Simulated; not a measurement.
# How long does CCSD(T) take for CH2AlClSi?

CH2AlClSi (SMILES Cl[Si]1=[CH][AlH]1) has 6 atoms, and is taken here as neutral and with spin multiplicity 1. A run at the CCSD(T)/def2-TZVPP level (185 basis functions) took 26 s, on 2 threads of an Intel Xeon Platinum 8375C (Ice Lake).

Neighbour distances include: Si–Cl 2.06 Å, Al–Si 2.28 Å, Si–C 1.74 Å, Al–C 1.89 Å. Single points, run with an electronic-structure code. Settings: def2-TZVPP (185 functions). Each one ran with 2 threads of an Intel Xeon Platinum 8375C (Ice Lake).

| Method | Energy (hartree) | Correlation energy (hartree) | HOMO–LUMO gap (eV) | Wall time | Notes |
| --- | --- | --- | --- | --- | --- |
| PBE-D4 | −1030.93918 | – | – | 2.5 s |  |
| r²SCAN-D4 | −1031.34950 | – | – | 3.7 s |  |
| B3LYP-D4 | −1031.51817 | – | – | 4.0 s |  |
| PBE0-D4 | −1031.02331 | – | 5.65 | 3.0 s |  |
| ωB97M-V | −1031.37874 | – | – | 11 s |  |
| CCSD(T) | −1029.99141 | −0.59761 | – | 26 s | 16 frozen orbitals |

On like hardware and at like settings, r²SCAN-D4 took about 1.5 times as long as PBE-D4, ωB97M-V about 4.5 times and CCSD(T) about 11 times.

The CCSD(T) run was launched with `dft run in.yaml --threads 2 --pin off --events-out ev --progress --plain --max-ram 4352MiB`.

Each time is the wall time of a single run on a shared host, where other jobs can slow it. The times of the program are those of a development build of December 2026. Unless noted, its times include a search for a lower state from other starts. Results belong to these settings; their convergence is not shown here.
